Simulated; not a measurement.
# How long does r²SCAN take for CH5SeSi?

CH5SeSi has 8 atoms, and is taken here with a charge of +1 and with spin multiplicity 1. A run at the r²SCAN-D4/def2-SVP level (89 basis functions) finished in 1.7 s, on 2 threads of an Arm Neoverse V1. Every run below took under ten seconds.

Neighbour distances: Si–C 1.73 Å, Se–H 1.44 Å, Si–H 1.45 Å, C–H 1.09 to 1.10 Å. No bond of normal length joins CH3Si and H2Se, which come within 2.48 Å. Single points, computed with an electronic-structure code. Each run used 2 threads of an Arm Neoverse V1.

| Method | Basis | Energy (hartree) | Wall time | Notes |
| --- | --- | --- | --- | --- |
| r²SCAN-D4 | def2-SVP (89 functions) | −2731.26340 | 1.7 s | no search from other starts |
| HF | STO-3G (37 functions) | −2699.09056 | 0.16 s |  |

No ratio is drawn from the two times, since the runs differ in settings.

The r²SCAN-D4/def2-SVP run was launched with `dft run input.yaml --threads 2 --pin off --max-ram 4350MiB --events-out events.jsonl --progress --plain --runs-dir runs`.

Each time is the wall time of a single run on a shared host, where other jobs can slow it. The program was a development build of December 2026, and later builds may differ in speed. Unless noted, its times include a search for a lower state from other starts. The results hold for the settings shown, and need not be converged.
